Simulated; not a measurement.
# The cost of calculations on C2H11FGeSi2

C2H11FGeSi2 (SMILES CC[SiH]([SiH3])[GeH2][F]) has 17 atoms, and is taken here as neutral and with spin multiplicity 1. A run at the CCSD(T)/def2-SVP level (165 basis functions) finished in 59 s, on 4 threads of an Arm Neoverse V1. Every run below took under a minute.

Neighbour distances include: Ge–Si 2.39 Å, Ge–F 1.76 Å, Si–Si 2.35 Å, Si–C 1.90 Å. Single points, run with an electronic-structure code. Each one ran with 4 threads of an Arm Neoverse V1.

| Method | Basis | Energy (hartree) | Correlation energy (hartree) | Wall time | Notes |
| --- | --- | --- | --- | --- | --- |
| MP2 | def2-TZVPP (379 functions) | −2836.06472 | −1.11649 | 14 s | 22 frozen orbitals |
| CCSD(T) | def2-SVP (165 functions) | −2835.27592 | −1.01169 | 59 s | 22 frozen orbitals |

No ratio is drawn from the two times, since the runs differ in settings.

Another geometry was used too. Neighbour distances include: Ge–Si 2.38 Å, Ge–F 1.79 Å, Si–Si 2.33 Å, Si–C 1.91 Å. Single point, computed with an electronic-structure code. Settings: def2-SVP (165 functions); no search from other starts. r²SCAN-D4 took 2.9 s on 4 threads of an Arm Neoverse V1. Result: energy −2837.95870 hartree.

The CCSD(T)/def2-SVP run was launched with `dft run input.yaml --threads 4 --pin off --max-ram 7830MiB --events-out events.jsonl --progress --plain --runs-dir runs`.

Each time is the wall time of a single run on a host shared with other jobs, which makes it rough. The program was a development build of December 2026, and later builds may differ in speed. Unless noted, its times include a search for a lower state from other starts. Results belong to these settings; their convergence is not shown here.
